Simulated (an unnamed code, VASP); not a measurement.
Rb2PtTe3: results and run times by method

The system is a crystal of composition Rb2PtTe3. A relaxation of cell and atoms at the r²SCAN+rVV10 level (6 atoms, 6×6×2 k mesh) took 87 min in VASP, with 1 MPI rank on an Intel Xeon (Emerald Rapids).

Starting cell: 6 atoms, space group P3m1, edges of 4.735, 4.735 and 11.133 Å, angles of 90°, 90° and 120°, 36.03 Å³ per atom. Relaxation of cell and atoms, computed with VASP 6.6.1. Settings: plane waves to 550 eV with PAW (Pt, Rb_sv, Te); a 6×6×2 k mesh; no spin polarisation. r²SCAN+rVV10 took 87 min with 1 MPI rank on an Intel Xeon (Emerald Rapids). Result: relaxed volume 35.70 Å³/atom, no gap.

The time of r²SCAN+rVV10 includes a first relaxation with PBE, which took 22 min.

Starting cell: 6 atoms, space group P3m1, edges of 5.538, 5.538 and 9.027 Å, angles of 90°, 90° and 120°, 39.96 Å³ per atom. Relaxation of cell and atoms, run with the unnamed code. Settings: plane waves to 420 eV with PAW; a 6×6×2 k mesh; no spin polarisation. PBEsol result: relaxed volume 36.03 Å³/atom, no gap.

Each step of the r²SCAN+rVV10 run was launched with:
    mpirun -np 1 vasp_std > vasp.out

Times are wall-clock times, each measured once on a shared host, where other jobs can slow it. The results hold for the settings shown, and need not be converged.
